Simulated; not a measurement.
# Timings for C2H7N: PBE, CCSD(T) and more

C2H7N has 10 atoms, and is taken here as neutral and with spin multiplicity 1. A run at the CCSD(T)/def2-TZVPP level (191 basis functions) took 54 s, on 2 threads of an Arm Neoverse V1.

Neighbour distances: C–N 1.51 Å, C–C 1.50 Å, N–H 1.02 to 1.05 Å, C–H 1.09 to 1.12 Å. Single points, computed with an electronic-structure code. Settings: def2-TZVPP (191 functions). Hardware for each run: 2 threads of an Arm Neoverse V1.
- PBE-D4: 1.8 s; energy −134.94570 hartree
- r²SCAN-D4: 4.0 s; energy −135.03884 hartree
- B3LYP-D4: 2.6 s; energy −135.13973 hartree
- PBE0-D4: 2.6 s; energy −134.96149 hartree, HOMO–LUMO gap 4.09 eV
- ωB97M-V: 8.0 s; energy −135.04425 hartree
- CCSD(T) (3 frozen orbitals): 54 s; energy −134.83634 hartree, correlation energy −0.63977 hartree

On like hardware and at like settings, r²SCAN-D4 took about 2.2 times as long as PBE-D4, ωB97M-V about 4.4 times and CCSD(T) about 30 times.

The CCSD(T) run was launched with `dft run in.yaml --threads 2 --pin off --events-out ev --progress --plain --max-ram 4352MiB`.

Each time is the wall time of a single run on a shared host, where other jobs can slow it. The program was a development build of December 2026, and later builds may differ in speed. Unless noted, its times include a search for a lower state from other starts. The results hold for the settings shown, and need not be converged.
